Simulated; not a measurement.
# How long does RPA@PBE take for Na5?

Na5 has 5 atoms, and is taken here with a charge of +1 and with spin multiplicity 3, which need not be its ground state. A run at the RPA@PBE/def2-TZVP level (160 basis functions) took 7.0 s, on 4 threads of an Arm Neoverse V1, building on an earlier run. Every run below took under a minute.

Neighbour distances: Na–Na 3.49 to 3.84 Å. Single points, run with an electronic-structure code. Settings: unrestricted; no search from other starts. Each one ran with 4 threads of an Arm Neoverse V1.

| Method | Basis | Energy (hartree) | Correlation energy (hartree) | Wall time | Notes |
| --- | --- | --- | --- | --- | --- |
| PBE | def2-TZVP (160 functions) | −810.73830 | – | 4.3 s | started from an earlier run |
| revPBE | def2-TZVP (160 functions) | −811.11643 | – | 4.4 s | started from an earlier run |
| r²SCAN | def2-TZVP (160 functions) | −811.15819 | – | 11 s | started from an earlier run |
| HF | STO-3G (45 functions) | −798.53123 | – | 0.20 s |  |
| BHLYP | def2-TZVP (160 functions) | −811.26043 | – | 7.0 s | started from an earlier run |
| PBE0 | def2-TZVP (160 functions) | −810.80942 | – | 6.0 s | started from an earlier run |
| r²SCANh | def2-TZVP (160 functions) | −811.14426 | – | 14 s | started from an earlier run |
| B2PLYP | def2-TZVP (160 functions) | −810.95885 | – | 7.0 s | 5 frozen orbitals; started from an earlier run |
| MP2 | def2-TZVP (160 functions) | −809.99876 | −0.85355 | 5.5 s | 5 frozen orbitals; started from an earlier run |
| RPA@PBE | def2-TZVP (160 functions) | −810.43643 | −1.31366 | 7.0 s | 5 frozen orbitals; started from an earlier run |

No ratio to PBE/def2-TZVP is drawn for the higher levels, because of a start from an earlier run. ⟨S²⟩ of the unrestricted determinant reaches 2.75, against 2.00 for a pure spin state.

The RPA@PBE/def2-TZVP run was launched with `dft run in.yaml --threads 4 --pin off --events-out ev --progress --plain --max-ram 3916MiB`.

Times are wall-clock times, each measured once on a shared host, where other jobs can slow it. The program was a development build of December 2026, and later builds may differ in speed. Results belong to these settings; their convergence is not shown here.
